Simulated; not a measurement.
# Timings for Pd4S: PBE and r²SCAN

The system is a crystal of composition Pd4S. A relaxation of cell and atoms at the r²SCAN level (10 atoms, 8×8×8 k mesh) finished in 6.3 min, on 4 threads of an Arm Neoverse N1. Every run below took under ten minutes.

Starting cell: 10 atoms, space group P-42_1c, edges of 5.155, 5.155 and 5.628 Å, angles of 90°, 14.95 Å³ per atom. Relaxations of cell and atoms, run with an electronic-structure code. Settings: an 8×8×8 k mesh; no spin polarisation.

| Method | Basis | Relaxed volume (Å³/atom) | Gap (eV) | Wall time | Hardware | Notes |
| --- | --- | --- | --- | --- | --- | --- |
| PBE | PAW, 420 eV | 15.20 | none | 9.5 min | 1 thread, Intel Xeon at 2.7 GHz | also fields on a grid |
| r²SCAN | PAW, 500 eV | 14.90 | none | 6.3 min | 4 threads, Arm Neoverse N1 |  |

No cost ratio is given, since the runs differ in hardware and settings.

The r²SCAN run was launched with `dft run input.yaml --threads 4 --pin off --max-ram 10240MiB --backend cpu --events-out ev --progress --plain --runs-dir out`.

Each time is the wall time of a single run on a host shared with other jobs, which makes it rough. The times of the program are those of a development build of December 2026. The results hold for the settings shown, and need not be converged.
